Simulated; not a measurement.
How long does CCSD(T) take for C3H4Te?

C3H4Te (SMILES C#CC[TeH]) has 8 atoms, and is taken here as neutral and with spin multiplicity 1. A run at the CCSD(T)/def2-TZVPP level (199 basis functions) finished in 1.7 min, on 2 threads of an Arm Neoverse V2. Every run below took under five minutes.

Neighbour distances: C–Te 2.17 Å, C–C 1.20 to 1.44 Å, Te–H 1.66 Å, C–H 1.06 to 1.09 Å. Single points, run with an electronic-structure code. Settings: core potential. Each one ran with 2 threads of an Arm Neoverse V2.

Method      Basis                       Energy (hartree)  Correlation energy (hartree)  HOMO–LUMO gap (eV)  Dipole (D)  Wall time  Notes
LDA         def2-TZVPP (199 functions)  −383.22366        –                             3.29                –           1.1 s
revPBE-D4   def2-TZVPP (199 functions)  −384.74260        –                             3.38                –           1.9 s
B97M-V      def2-TZVPP (199 functions)  −384.70281        –                             3.80                –           10 s
r²SCAN-D4   def2-TZVPP (199 functions)  −384.74096        –                             3.77                0.88        4.7 s      also forces
HSE06-D4    def2-TZVPP (199 functions)  −384.56874        –                             4.47                –           3.0 s
PBE0-D4     def2-TZVPP (199 functions)  −384.57776        –                             5.24                –           2.7 s
r²SCANh-D4  def2-TZVPP (199 functions)  −384.72369        –                             4.47                –           5.0 s
PBE-QIDH    def2-TZVPP (199 functions)  −384.38969        –                             –                   –           5.5 s      7 frozen orbitals
MP2         def2-QZVPP (373 functions)  −384.03539        −1.13067                      –                   –           17 s       7 frozen orbitals
RPA@PBE     def2-TZVPP (199 functions)  −384.22470        −1.36699                      –                   –           5.5 s      7 frozen orbitals
CCSD(T)     def2-TZVPP (199 functions)  −383.87156        −0.97369                      –                   –           1.7 min    7 frozen orbitals

At the same numerical settings on the same kind of machine, PBE-QIDH/def2-TZVPP took about 4.8 times as long as LDA/def2-TZVPP, RPA@PBE/def2-TZVPP about 4.8 times and CCSD(T)/def2-TZVPP about 90 times. No ratio to LDA/def2-TZVPP is drawn for r²SCAN-D4/def2-TZVPP or MP2/def2-QZVPP, since the runs differ in settings.

The CCSD(T)/def2-TZVPP run was launched with:
    dft run in.yaml --threads 2 --pin off --events-out ev --progress --plain --max-ram 4352MiB

Each time is the wall time of a single run on a shared host, where other jobs can slow it. The times of the program are those of a development build of December 2026. Unless noted, its times include a search for a lower state from other starts. Results belong to these settings; their convergence is not shown here.
